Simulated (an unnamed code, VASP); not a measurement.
LiHf2Sb3: results and run times by method

The system is a crystal of composition LiHf2Sb3. A relaxation of cell and atoms at the r²SCAN+rVV10 level (6 atoms, 8×8×8 k mesh) needed 3.8 min in the unnamed code, on 2 threads of an Arm Neoverse V2.

Starting cell: 6 atoms, space group Immm, edges of 7.149 Å, angles of 147.6°, 132.8° and 58.4°, 23.75 Å³ per atom. Relaxation of cell and atoms, computed with the unnamed code. Settings: plane waves to 500 eV with PAW; an 8×8×8 k mesh; no spin polarisation. r²SCAN+rVV10 took 3.8 min on 2 threads of an Arm Neoverse V2. Result: relaxed volume 24.44 Å³/atom, no gap.

The cell is the same as at the start above. Single point with forces, stress and fields on a grid, run with VASP 6.6.1. Settings: plane waves to 750 eV with PAW (Hf_pv, Li_sv, Sb); a 6×6×6 k mesh; no spin polarisation. PBEsol with 1 MPI rank on an AMD EPYC (Zen 5). Result: no gap, pressure 0.0 GPa, largest force 0.009 eV/Å.

The r²SCAN+rVV10 run was launched with:
    dft run input.yaml --threads 2 --pin off --max-ram 2211MiB --backend cpu --events-out ev --progress --plain --runs-dir out

Each time is the wall time of a single run on a shared host, where other jobs can slow it. The times of the unnamed code are those of a development build of December 2026. Results belong to these settings; their convergence is not shown here.
